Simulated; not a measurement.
# The cost of calculations on Si2NH8Cl

Si2NH8Cl has 12 atoms, and is taken here as neutral and with spin multiplicity 1. A run at the CCSD(T)/def2-TZVPP level (269 basis functions) needed 2.6 min, on 4 threads of an Arm Neoverse V1. Every run below took under five minutes.

Neighbour distances include: Si–Si 2.36 Å, Si–N 1.72 Å, Cl–H 1.29 Å, Si–H 1.49 to 1.50 Å. No bond of normal length joins Si2NH7 and HCl, which come within 1.88 Å. The geometry need not be a minimum. Single points, computed with an electronic-structure code. Each one ran with 4 threads of an Arm Neoverse V1.

| Method | Basis | Energy (hartree) | Correlation energy (hartree) | HOMO–LUMO gap (eV) | Wall time | Notes |
| --- | --- | --- | --- | --- | --- | --- |
| LDA | def2-TZVPP (269 functions) | −1094.49297 | – | – | 1.4 s |  |
| PBE-D4 | def2-TZVPP (269 functions) | −1098.26255 | – | – | 2.2 s |  |
| B97M-V | def2-TZVPP (269 functions) | −1098.54985 | – | – | 11 s |  |
| r²SCAN-D4 | def2-TZVPP (269 functions) | −1098.70787 | – | – | 5.5 s |  |
| HF | STO-3G (40 functions) | −1084.16145 | – | – | 0.15 s |  |
| B3LYP-D4 | def2-TZVPP (269 functions) | −1098.90869 | – | – | 3.4 s |  |
| PBE0-D4 | def2-TZVPP (269 functions) | −1098.36632 | – | 6.89 | 4.8 s |  |
| ωB97M-V | def2-TZVPP (269 functions) | −1098.71285 | – | – | 11 s |  |
| B2PLYP | def2-TZVPP (269 functions) | −1098.40105 | – | – | 6.5 s | 16 frozen orbitals |
| MP2 | def2-QZVPP (507 functions) | −1097.32498 | −0.73912 | – | 25 s | 16 frozen orbitals |
| RPA@PBE | def2-TZVPP (269 functions) | −1097.71920 | −1.22460 | – | 5.5 s | 16 frozen orbitals |
| CCSD(T) | def2-TZVPP (269 functions) | −1097.33339 | −0.78164 | – | 2.6 min | 16 frozen orbitals |

At the same numerical settings on the same kind of machine, B2PLYP/def2-TZVPP took about 3.0 times as long as PBE-D4/def2-TZVPP, RPA@PBE/def2-TZVPP about 2.6 times and CCSD(T)/def2-TZVPP about 71 times. No ratio to PBE-D4/def2-TZVPP is drawn for MP2/def2-QZVPP, since the runs differ in settings.

The CCSD(T)/def2-TZVPP run was launched with `dft run in.yaml --threads 4 --pin off --events-out ev --progress --plain --max-ram 9574MiB`.

Each time is the wall time of a single run on a shared host, where other jobs can slow it. The times of the program are those of a development build of December 2026. Unless noted, its times include a search for a lower state from other starts. The results hold for the settings shown, and need not be converged.
